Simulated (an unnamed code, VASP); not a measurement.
# BaGe2O3: PBEsol and r²SCAN

The system is a crystal of composition BaGe2O3. A relaxation of cell and atoms at the r²SCAN+rVV10 level (6 atoms, 6×6×4 k mesh) took 1.8 min in the unnamed code, on 2 threads of an Arm Neoverse V2.

Starting cell: 6 atoms, space group P3m1, edges of 4.027, 4.027 and 7.332 Å, angles of 90°, 90° and 120°, 17.16 Å³ per atom. Relaxation of cell and atoms, computed with the unnamed code. Further output: fields on a grid. Settings: plane waves to 500 eV with PAW; a 6×6×4 k mesh; no spin polarisation. r²SCAN+rVV10 took 1.8 min on 2 threads of an Arm Neoverse V2. Result: relaxed volume 17.31 Å³/atom, gap 2.34 eV.

The cell is the same as at the start above. Single point with forces and stress, run with VASP 6.6.1. Settings: plane waves to 520 eV with PAW (Ba_sv, Ge_d, O); a 9×9×4 k mesh; no spin polarisation; PBEsol. Result: gap 1.97 eV, pressure 1.0 GPa, largest force 0.193 eV/Å.

The r²SCAN+rVV10 run was launched with `dft run input.yaml --threads 2 --pin off --max-ram 2211MiB --backend cpu --events-out ev --progress --plain --runs-dir out`.

Times are wall-clock times, each measured once on a shared host, where other jobs can slow it. The unnamed code was a development build of December 2026, and later builds may differ in speed. Gaps are read on the k mesh, which can miss the band edges. Results belong to these settings; their convergence is not shown here.
